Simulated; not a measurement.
# The cost of calculations on C2H2AlN

C2H2AlN (SMILES [C-]1=[N+]2[CH2][Al]12) has 6 atoms, and is taken here as neutral and with spin multiplicity 1. A run at the r²SCAN-D4/def2-SVP level (70 basis functions) needed 1.0 s, on 2 threads of an Arm Neoverse V1. Every run below took under ten seconds.

Neighbour distances: Al–N 2.13 Å, Al–C 2.09 to 2.10 Å, C–N 1.21 to 1.39 Å, C–H 1.10 Å. Single points, run with an electronic-structure code. Each run used 2 threads of an Arm Neoverse V1.

| Method | Basis | Energy (hartree) | Wall time | Notes |
| --- | --- | --- | --- | --- |
| r²SCAN-D4 | def2-SVP (70 functions) | −374.21923 | 1.0 s | no search from other starts |
| HF | STO-3G (26 functions) | −368.59796 | 0.10 s |  |

No ratio is drawn from the two times, since the runs differ in settings.

The r²SCAN-D4/def2-SVP run was launched with `dft run input.yaml --threads 2 --pin off --max-ram 4350MiB --events-out events.jsonl --progress --plain --runs-dir runs`.

Times are wall-clock times, each measured once on a host shared with other jobs, which makes it rough. The times of the program are those of a development build of December 2026. Unless noted, its times include a search for a lower state from other starts. Results belong to these settings; their convergence is not shown here.
